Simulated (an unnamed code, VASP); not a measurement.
# Ba2MgH6 at 2 levels of theory: results, times and hardware

The system is a crystal of composition Ba2MgH6. A relaxation of cell and atoms at the r²SCAN+rVV10 level (9 atoms, 6×6×6 k mesh) finished in 31 s in the unnamed code, on 4 threads of an Arm Neoverse V2.

Starting cell: 9 atoms, space group P-31m, edges of 6.305, 6.305 and 4.224 Å, angles of 90°, 90° and 120°, 16.16 Å³ per atom. Relaxation of cell and atoms, computed with the unnamed code. Settings: plane waves to 500 eV with PAW; a 6×6×6 k mesh; no spin polarisation. r²SCAN+rVV10 took 31 s on 4 threads of an Arm Neoverse V2. Result: relaxed volume 16.60 Å³/atom, gap 1.71 eV.

The cell is the same as at the start above. Single point with forces and stress, run with VASP 6.6.1. Settings: plane waves to 600 eV with PAW (Ba_sv, H, Mg); a 6×6×4 k mesh; no spin polarisation; PBEsol, with 1 MPI rank on an Intel Xeon. Result: gap 0.93 eV, pressure 0.7 GPa, largest force 0.057 eV/Å.

The r²SCAN+rVV10 run was launched with `dft run input.yaml --threads 4 --pin off --max-ram 4608MiB --backend cpu --events-out ev --progress --plain --runs-dir out`.

Each time is the wall time of a single run on a host shared with other jobs, which makes it rough. The times of the unnamed code are those of a development build of December 2026. Gaps are read on the k mesh, which can miss the band edges. Results belong to these settings; their convergence is not shown here.
